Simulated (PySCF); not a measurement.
# How long does PBE0 take for C2H8BO2P?

C2H8BO2P (SMILES CCOB(O)P) has 14 atoms, and is taken here as neutral and with spin multiplicity 1. An NMR calculation at the PBE0/pcSseg-1 level (149 basis functions) finished in 33 s in PySCF, on 1 thread of an Intel Xeon Platinum 8259CL (Cascade Lake). Every run below took under a minute.

Neighbour distances include: B–P 1.94 Å, C–O 1.41 Å, B–O 1.35 Å, C–C 1.52 Å. NMR calculations, run with PySCF 2.14.0 (with in-house routines). Settings: density fitting. Each one ran with 1 thread of an Intel Xeon Platinum 8259CL (Cascade Lake).
- PBE (STO-3G, 42 functions): 7.8 s; mean C shielding 193.4 ppm, mean H shielding 31.40 ppm, HOMO–LUMO gap 6.42 eV
- PW91 (6-31G*, 104 functions): 21 s; mean C shielding 150.2 ppm, mean H shielding 29.92 ppm, HOMO–LUMO gap 5.91 eV
- PBE0 (pcSseg-1, 149 functions; also field gradients and fields on a grid): 33 s; mean C shielding 143.6 ppm, mean H shielding 29.33 ppm, HOMO–LUMO gap 7.95 eV

No ratio to PBE/STO-3G is drawn for PBE0/pcSseg-1, since the runs differ in settings.

Times are wall-clock times, each measured once on a host shared with other jobs, which makes it rough. Results belong to these settings; their convergence is not shown here.
